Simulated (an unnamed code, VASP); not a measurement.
# The cost of calculations on CsRh

The system is a crystal of composition CsRh. A run at the r²SCAN level (2 atoms, 5×5×5 k mesh) finished in 2.7 s in the unnamed code, on 1 thread of an Intel Xeon Platinum 8488C (Sapphire Rapids).

Cell: 2 atoms, space group Pm-3m, edges of 3.714 Å, angles of 90°, 25.61 Å³ per atom. Single point, run with VASP 6.6.1. Settings: plane waves to 500 eV with PAW (Cs_sv, Rh_pv); a 7×7×7 k mesh; no spin polarisation; PBE. Result: no gap, pressure 1.5 GPa.

A busy host probably lengthened the run of PBE.

Another cell: 2 atoms, space group Pm-3m, edges of 3.941 Å, angles of 90°, 30.60 Å³ per atom. Single point with forces, stress and fields on a grid, run with the unnamed code. Settings: plane waves to 500 eV with PAW; a 5×5×5 k mesh; no spin polarisation. r²SCAN took 2.7 s on 1 thread of an Intel Xeon Platinum 8488C (Sapphire Rapids). Result: no gap, pressure −2.7 GPa.

The r²SCAN run was launched with `dft run input.yaml --threads 1 --pin off --max-ram 2560MiB --backend cpu --events-out ev --progress --plain --runs-dir out`.

Times are wall-clock times, each measured once on a host shared with other jobs, which makes it rough. The times of the unnamed code are those of a development build of December 2026. The results hold for the settings shown, and need not be converged.
